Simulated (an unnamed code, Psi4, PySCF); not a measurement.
# C2H3F3 at 17 levels of theory: results, times and hardware

C2H3F3 (SMILES CC(F)(F)F) has 8 atoms, and is taken here as neutral and with spin multiplicity 1. A run at the CCSD(T)/cc-pVDZ level (85 basis functions) needed 31 s in the unnamed code, on 1 thread of an Arm Neoverse V1.

Neighbour distances: C–F 1.34 Å, C–C 1.50 Å, C–H 1.09 Å. Single points, computed with the unnamed code. Settings: cc-pVDZ (85 functions). Hardware for each run: 1 thread of an Arm Neoverse V1.

| Method | Energy (hartree) | Correlation energy (hartree) | HOMO–LUMO gap (eV) | Wall time | Notes |
| --- | --- | --- | --- | --- | --- |
| PBE | −377.19367 | – | 10.04 | 6.0 s |  |
| revPBE | −377.45235 | – | 10.05 | 7.2 s |  |
| r²SCAN | −377.41603 | – | 11.37 | 14 s |  |
| HF | −375.84022 | – | 20.36 | 2.5 s |  |
| B3LYP | −377.57753 | – | 12.12 | 7.2 s |  |
| HSE06 | −377.19388 | – | 12.04 | 7.2 s |  |
| PBE0 | −377.20959 | – | 12.83 | 7.2 s |  |
| PBE-QIDH | −377.07790 | – | – | 9.6 s | 5 frozen orbitals |
| MP2 | −376.67099 | −0.83077 | – | 3.3 s | 5 frozen orbitals |
| RPA@PBE | −377.04054 | −1.24519 | – | 11 s | 5 frozen orbitals |
| CCSD(T) | −376.71604 | −0.87582 | – | 31 s | 5 frozen orbitals |

At the same numerical settings on the same kind of machine, PBE-QIDH took about 1.6 times as long as PBE, MP2 about 0.55 times and RPA@PBE about 1.8 times. A ratio under one can come from fewer iterations or a quieter host. No ratio to PBE is drawn for r²SCAN or CCSD(T), since the runs differ in settings. MP2 gives 95 % of the correlation energy of CCSD(T).

The geometry is the same as above. Single points, computed with Psi4 1.11. Settings: cc-pVDZ (85 functions).

| Method | Energy (hartree) | Correlation energy (hartree) | HOMO–LUMO gap (eV) | Dipole (D) | Hardware | Notes |
| --- | --- | --- | --- | --- | --- | --- |
| PBE | −377.19367 | – | 10.04 | 1.94 | 1 thread, Intel Xeon Platinum 8488C (Sapphire Rapids) | also forces |
| r²SCAN | −377.41603 | – | 11.37 | 2.10 | 1 thread, Intel Xeon Platinum 8488C (Sapphire Rapids) | also forces |
| HF | −375.84022 | – | 20.36 | 2.52 | 1 thread, Intel Xeon Platinum 8375C (Ice Lake) | also forces |
| HSE06 | −377.24175 | – | 12.03 | 2.14 | 1 thread, Intel Xeon at 2.7 GHz | also forces |
| DSD-PBEP86 | −376.93931 | – | – | – | 1 thread, Intel Xeon 6975P-C (Granite Rapids) | 5 frozen orbitals; density fitting for correlation |
| MP2 | −376.67099 | −0.83077 | – | – | 1 thread, Intel Xeon Platinum 8375C (Ice Lake) | 5 frozen orbitals |
| MP3 | −376.68692 | −0.84670 | – | – | 1 thread, Intel Xeon 6975P-C (Granite Rapids) | 5 frozen orbitals |
| CCSD(T) | −376.71604 | −0.87582 | – | – | 1 thread, AMD EPYC 9R45 (Zen 5) | 5 frozen orbitals |

MP2 gives 95 % of the correlation energy of CCSD(T).

The geometry is the same as above. Single points, computed with PySCF 2.14.0. Settings: cc-pVDZ (85 functions). Each run used 1 thread of an Arm Neoverse V1.

| Method | Energy (hartree) | Correlation energy (hartree) | HOMO–LUMO gap (eV) | Dipole (D) | Notes |
| --- | --- | --- | --- | --- | --- |
| PBE | −377.19367 | – | 10.04 | 1.94 |  |
| r²SCAN | −377.41602 | – | 11.37 | 2.10 |  |
| B3LYP | −377.57753 | – | 12.12 | 2.10 |  |
| B2PLYP | −377.27749 | – | – | – | 5 frozen orbitals |
| CCSD(T) | −376.71604 | −0.87582 | – | – | 5 frozen orbitals |

Neighbour distances at the start: C–F 1.36 Å, C–C 1.51 Å, C–H 1.11 Å. Geometry optimisations, computed with the unnamed code.

| Method | Basis | Energy (hartree) | Dipole (D) | Wall time | Hardware | Notes |
| --- | --- | --- | --- | --- | --- | --- |
| PBE-D4 | def2-SVP (85 functions) | −376.89932 | 2.05 | 4.6 s | 2 threads, Arm Neoverse V2 |  |
| r²SCAN-D4 | def2-TZVPP (197 functions) | −377.56865 | 2.30 | 12 s | 4 threads, Arm Neoverse V2 |  |
| B3LYP-D4 | def2-TZVPP (197 functions) | −377.74194 | 2.34 | 11 s | 4 threads, Arm Neoverse V2 |  |
| B2PLYP | def2-TZVPP (197 functions) | −377.50514 | – | 56 s | 4 threads, Intel Xeon at 2.7 GHz | 5 frozen orbitals |

No ratio to PBE-D4/def2-SVP is drawn for r²SCAN-D4/def2-TZVPP, B3LYP-D4/def2-TZVPP or B2PLYP/def2-TZVPP, since the runs differ in hardware and settings.

The CCSD(T)/cc-pVDZ (unnamed code) run was launched with `dft run job.yaml --threads 1 --pin off --max-ram 3480MiB --events-out events.jsonl --progress --plain --runs-dir runs`.

Times are wall-clock times, each measured once on a host shared with other jobs, which makes it rough. The unnamed code was a development build of December 2026, and later builds may differ in speed. Unless noted, its times include a search for a lower state from other starts. The results hold for the settings shown, and need not be converged.
